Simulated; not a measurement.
# GeH3SeF: results and run times by method

GeH3SeF (SMILES [F][GeH2][SeH]) has 6 atoms, and is taken here as neutral and with spin multiplicity 3, which need not be its ground state. A run at the PBE0/def2-TZVPD level (178 basis functions) finished in 17 s, on 2 threads of an Arm Neoverse V2.

Neighbour distances: Ge–Se 2.33 Å, Ge–F 1.74 Å, Se–H 1.47 Å, Ge–H 1.53 Å. Single point, run with an electronic-structure code. Settings: def2-TZVPD (178 functions); unrestricted. PBE0 took 17 s on 2 threads of an Arm Neoverse V2. Result: energy −4579.48412 hartree.

Another geometry was used too. Neighbour distances: Ge–Se 2.32 Å, Ge–F 1.76 Å, Se–H 1.44 Å, Ge–H 1.51 Å. Single point, run with an electronic-structure code. Settings: def2-SVP (93 functions); unrestricted; no search from other starts. r²SCAN-D4 took 3.0 s on 2 threads of an Arm Neoverse V2. Result: energy −4579.38266 hartree.

The PBE0/def2-TZVPD run was launched with `dft run input.yaml --threads 2 --pin off --max-ram 4350MiB --events-out events.jsonl --progress --plain --runs-dir runs`.

Each time is the wall time of a single run on a shared host, where other jobs can slow it. The program was a development build of December 2026, and later builds may differ in speed. Unless noted, its times include a search for a lower state from other starts. Results belong to these settings; their convergence is not shown here.
